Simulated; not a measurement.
C8H32Al2P2Si4: results and run times by method

C8H32Al2P2Si4 has 48 atoms, and is taken here as neutral and with spin multiplicity 3, which need not be its ground state. A run at the PBE0-D4/def2-TZVP level (736 basis functions) finished in 21 s, on one NVIDIA H100 GPU and 2 threads of an AMD EPYC 7R13 (Zen 3). Every run below took under five minutes.

Neighbour distances include: Si–P 2.25 Å, Al–P 2.46 to 2.48 Å, Al–C 1.98 to 1.99 Å, C–C 1.54 Å. Single points, computed with an electronic-structure code. Settings: no search from other starts; density fitting. Each run used one NVIDIA H100 GPU and 2 threads of an AMD EPYC 7R13 (Zen 3).

Method     Basis                      Energy (hartree)  Dipole (D)  Wall time  Notes
PBE-D4     def2-TZVP (736 functions)  −2648.19712       –           11 s       unrestricted; started from an earlier run
r²SCAN-D4  def2-TZVP (736 functions)  −2649.40693       –           15 s       unrestricted; started from an earlier run
PBE0-D4    def2-TZVP (736 functions)  −2648.46934       –           21 s       unrestricted
ωB97M-V    6-31++G** (512 functions)  −2649.10978       0.38        60 s       restricted open-shell; also forces

No ratio to PBE-D4/def2-TZVP is drawn for r²SCAN-D4/def2-TZVP, PBE0-D4/def2-TZVP or ωB97M-V/6-31++G**, because of different settings or a start from an earlier run.

The PBE0-D4/def2-TZVP run was launched with:
    dft run in.yaml --threads 2 --pin off --events-out ev --progress --plain --max-ram 32768MiB --backend cuda --devices 0, --max-vram 18GiB

Times are wall-clock times, each measured once on a host shared with other jobs, which makes it rough. Other jobs may have used the GPU too. The times of the program are those of a development build of December 2026. The results hold for the settings shown, and need not be converged.
